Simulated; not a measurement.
# The cost of calculations on In2S3

In2S3 has 5 atoms, and is taken here as neutral and with spin multiplicity 1. A run at the CCSD(T)/def2-TZVP level (211 basis functions) needed 97 s, on 4 threads of an Intel Xeon Platinum 8259CL (Cascade Lake), building on an earlier run. Every run below took under five minutes.

Neighbour distances: In–S 2.81 to 2.94 Å, S–S 2.14 Å. Single points, computed with an electronic-structure code. Settings: no search from other starts. Hardware for each run: 4 threads of an Intel Xeon Platinum 8259CL (Cascade Lake).

| Method | Basis | Energy (hartree) | Correlation energy (hartree) | HOMO–LUMO gap (eV) | Wall time | Notes |
| --- | --- | --- | --- | --- | --- | --- |
| PBE-D4 | def2-TZVP (211 functions) | −1574.55493 | – | 2.35 | 2.2 s | core potential; started from an earlier run |
| r²SCAN-D4 | def2-TZVP (211 functions) | −1575.09581 | – | 2.66 | 4.8 s | core potential; started from an earlier run |
| HF | STO-3G (81 functions) | −12545.30638 | – | 9.36 | 1.0 s |  |
| B3LYP-D4 | def2-TZVP (211 functions) | −1575.23372 | – | 3.56 | 4.1 s | core potential; started from an earlier run |
| PBE0-D4 | def2-TZVP (211 functions) | −1574.62772 | – | 3.94 | 4.8 s | core potential; started from an earlier run |
| RPA@PBE | def2-TZVP (211 functions) | −1572.67631 | −1.58840 | – | 7.5 s | 23 frozen orbitals; core potential; started from an earlier run |
| CCSD(T) | def2-TZVP (211 functions) | −1572.30142 | −1.12994 | – | 97 s | 23 frozen orbitals; core potential; started from an earlier run |

No ratio to PBE-D4/def2-TZVP is drawn for the higher levels, because of a start from an earlier run.

The CCSD(T)/def2-TZVP run was launched with `dft run in.yaml --threads 4 --pin off --events-out ev --progress --plain --max-ram 4787MiB`.

Each time is the wall time of a single run on a host shared with other jobs, which makes it rough. The times of the program are those of a development build of December 2026. Results belong to these settings; their convergence is not shown here.
